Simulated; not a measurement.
The cost of calculations on InAlSiH3O

InAlSiH3O (SMILES [AlH2][O][SiH][In]) has 7 atoms, and is taken here as neutral and with spin multiplicity 2. A run at the CCSD(T)/def2-SVP level (91 basis functions) needed 22 s, on 2 threads of an Arm Neoverse V2.

Neighbour distances include: In–Si 2.71 Å, Si–O 1.66 Å, Al–O 1.70 Å, Si–H 1.52 Å. Single points, run with an electronic-structure code. Settings: unrestricted; core potential. Each one ran with 2 threads of an Arm Neoverse V2.

Method   Basis                       Energy (hartree)  Correlation energy (hartree)  Wall time  Notes
MP2      def2-TZVPP (207 functions)  −797.47100        −0.67945                      25 s       15 frozen orbitals
CCSD(T)  def2-SVP (91 functions)     −796.94539        −0.44744                      22 s       15 frozen orbitals

No cost ratio is given, since the runs differ in settings.

The CCSD(T)/def2-SVP run was launched with:
    dft run input.yaml --threads 2 --pin off --max-ram 4350MiB --events-out events.jsonl --progress --plain --runs-dir runs

Each time is the wall time of a single run on a host shared with other jobs, which makes it rough. The program was a development build of December 2026, and later builds may differ in speed. Unless noted, its times include a search for a lower state from other starts. The results hold for the settings shown, and need not be converged.
